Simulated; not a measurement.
What PBE and CCSD(T) cost for ZnB7

ZnB7 has 8 atoms, and is taken here with a charge of −1 and with spin multiplicity 1. A run at the CCSD(T)/def2-SVPD level (174 basis functions) took 37 s, on 4 threads of an Intel Xeon Platinum 8259CL (Cascade Lake), building on an earlier run.

Neighbour distances: Zn–B 2.03 to 2.44 Å, B–B 1.53 to 1.92 Å. Single points, computed with an electronic-structure code. Settings: no search from other starts; started from an earlier run. Each one ran with 4 threads of an Intel Xeon Platinum 8259CL (Cascade Lake).

Method     Basis                       Energy (hartree)  Correlation energy (hartree)  HOMO–LUMO gap (eV)  Wall time  Notes
LDA        def2-TZVPD (310 functions)  −1948.45605       –                             0.65                3.6 s
PBE-D4     def2-TZVPD (310 functions)  −1952.72358       –                             0.68                6.5 s      also forces
r²SCAN-D4  def2-TZVPD (310 functions)  −1953.12303       –                             0.82                9.0 s
HSE06-D4   def2-TZVPD (310 functions)  −1952.74174       –                             1.31                9.0 s
PBE0-D4    def2-TZVPD (310 functions)  −1952.75550       –                             2.04                11 s
PBE-QIDH   def2-TZVPD (310 functions)  −1952.42480       –                             –                   21 s       16 frozen orbitals
MP2        def2-TZVPD (310 functions)  −1951.51561       −1.14216                      –                   22 s       16 frozen orbitals
CCSD(T)    def2-SVPD (174 functions)   −1950.94576       −0.98772                      –                   37 s       16 frozen orbitals

No ratio to PBE-D4/def2-TZVPD is drawn for the higher levels, since the runs differ in settings.

The CCSD(T)/def2-SVPD run was launched with:
    dft run in.yaml --threads 4 --pin off --events-out ev --progress --plain --max-ram 4787MiB

Each time is the wall time of a single run on a shared host, where other jobs can slow it. The program was a development build of December 2026, and later builds may differ in speed. The results hold for the settings shown, and need not be converged.
